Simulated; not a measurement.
# Si3S4: results and run times by method

Si3S4 has 7 atoms, and is taken here with a charge of +1 and with spin multiplicity 2. A run at the CCSD(T)/def2-SVP level (126 basis functions) needed 33 s, on 4 threads of an Arm Neoverse V1, building on an earlier run. Every run below took under a minute.

Neighbour distances: Si–S 2.15 to 2.21 Å. Single points, run with an electronic-structure code. Settings: unrestricted; no search from other starts. Each run used 4 threads of an Arm Neoverse V1.

| Method | Basis | Energy (hartree) | Correlation energy (hartree) | Wall time | Notes |
| --- | --- | --- | --- | --- | --- |
| PBE-D4 | def2-TZVP (259 functions) | −2460.14693 | – | 9.0 s | started from an earlier run |
| PBE0-D4 | def2-TZVP (259 functions) | −2460.32642 | – | 29 s |  |
| CCSD(T) | def2-SVP (126 functions) | −2456.84701 | −0.83399 | 33 s | 35 frozen orbitals; started from an earlier run |

No ratio to PBE-D4/def2-TZVP is drawn for PBE0-D4/def2-TZVP or CCSD(T)/def2-SVP, since the runs differ in settings. The T1 diagnostic reaches 0.048, so coupled cluster is less dependable here than usual.

The CCSD(T)/def2-SVP run was launched with `dft run in.yaml --threads 4 --pin off --events-out ev --progress --plain --max-ram 4787MiB`.

Each time is the wall time of a single run on a shared host, where other jobs can slow it. The times of the program are those of a development build of December 2026. Results belong to these settings; their convergence is not shown here.
